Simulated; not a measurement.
# How long does CCSD(T) take for CH4AlO?

CH4AlO has 7 atoms, and is taken here with a charge of +1 and with spin multiplicity 1. A run at the CCSD(T)/def2-TZVPP level (160 basis functions) finished in 19 s, on 2 threads of an Arm Neoverse V2. Every run below took under a minute.

Neighbour distances: Al–O 1.89 Å, Al–C 1.87 Å, O–H 0.97 Å, C–H 1.10 Å. Single points, computed with an electronic-structure code. Settings: def2-TZVPP (160 functions). Hardware for each run: 2 threads of an Arm Neoverse V2.
- PBE-D4: 1.4 s; energy −357.62306 hartree
- r²SCAN-D4: 3.3 s; energy −357.79841 hartree
- B3LYP-D4: 1.9 s; energy −357.92332 hartree
- PBE0-D4: 2.0 s; energy −357.64345 hartree, HOMO–LUMO gap 2.88 eV
- ωB97M-V: 7.0 s; energy −357.82232 hartree
- CCSD(T) (7 frozen orbitals): 19 s; energy −357.24695 hartree, correlation energy −0.53166 hartree

With matching settings and hardware, r²SCAN-D4 took about 2.3 times as long as PBE-D4, ωB97M-V about 5.0 times and CCSD(T) about 14 times.

The CCSD(T) run was launched with `dft run in.yaml --threads 2 --pin off --events-out ev --progress --plain --max-ram 4352MiB`.

Each time is the wall time of a single run on a shared host, where other jobs can slow it. The program was a development build of December 2026, and later builds may differ in speed. Unless noted, its times include a search for a lower state from other starts. Results belong to these settings; their convergence is not shown here.
